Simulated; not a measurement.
# How long does r²SCAN take for In2O3?

The system is a crystal of composition In2O3. A run at the r²SCAN level (5 atoms, 12×12×12 k mesh) took 82 s, on 1 thread of an Intel Xeon at 2.7 GHz.

Starting cell: 5 atoms, space group R-3m, edges of 8.602 Å, angles of 23.1°, 17.15 Å³ per atom. Relaxation of cell and atoms, computed with an electronic-structure code. Settings: plane waves to 420 eV with PAW; a 4×4×4 k mesh; no spin polarisation. PBE took 25 s on 1 thread of an Intel Xeon at 2.7 GHz. Result: relaxed volume 15.84 Å³/atom, gap 1.46 eV.

Another cell: 5 atoms, space group R-3m, edges of 8.308 Å, angles of 23.3°, 15.82 Å³ per atom. Single point with forces and stress, run with an electronic-structure code. Settings: plane waves to 500 eV with PAW; a 12×12×12 k mesh; no spin polarisation. r²SCAN took 82 s on 1 thread of an Intel Xeon at 2.7 GHz. Result: gap 1.92 eV, pressure −5.0 GPa, largest force 0.408 eV/Å.

The r²SCAN run was launched with `dft run input.yaml --threads 1 --pin off --max-ram 2560MiB --backend cpu --events-out ev --progress --plain --runs-dir out`.

Times are wall-clock times, each measured once on a shared host, where other jobs can slow it. The times of the program are those of a development build of December 2026. Gaps are read on the k mesh, which can miss the band edges. The results hold for the settings shown, and need not be converged.
